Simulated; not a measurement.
# The cost of calculations on Cd4S5

Cd4S5 has 9 atoms, and is taken here as neutral and with spin multiplicity 1. A run at the RPA@PBE/def2-SVP level (214 basis functions) took 22 s, on 4 threads of an Intel Xeon at 2.5 GHz, building on an earlier run. Every run below took under five minutes.

Neighbour distances: Cd–Cd 2.80 to 3.25 Å, Cd–S 2.55 to 2.90 Å, S–S 2.00 to 2.50 Å. Single points, run with an electronic-structure code. Settings: no search from other starts; core potential; started from an earlier run. Each run used 4 threads of an Intel Xeon at 2.5 GHz.

| Method | Basis | Energy (hartree) | Correlation energy (hartree) | HOMO–LUMO gap (eV) | Wall time | Notes |
| --- | --- | --- | --- | --- | --- | --- |
| PBE-D4 | def2-SVP (214 functions) | −2660.60011 | – | 1.27 | 7.0 s |  |
| r²SCAN-D4 | def2-TZVP (345 functions) | −2662.34688 | – | 1.42 | 33 s |  |
| PBE0-D4 | def2-SVP (214 functions) | −2660.68192 | – | 2.43 | 17 s |  |
| B2PLYP | def2-TZVP (345 functions) | −2661.01197 | – | – | 60 s | 25 frozen orbitals |
| MP2 | def2-SVP (214 functions) | −2656.54533 | −2.17606 | – | 20 s | 25 frozen orbitals |
| RPA@PBE | def2-SVP (214 functions) | −2657.28631 | −3.06230 | – | 22 s | 25 frozen orbitals |

No ratio to PBE-D4/def2-SVP is drawn for the higher levels, because of different settings or a start from an earlier run.

The RPA@PBE/def2-SVP run was launched with `dft run in.yaml --threads 4 --pin off --events-out ev --progress --plain --max-ram 4787MiB`.

Times are wall-clock times, each measured once on a host shared with other jobs, which makes it rough. The program was a development build of December 2026, and later builds may differ in speed. Results belong to these settings; their convergence is not shown here.
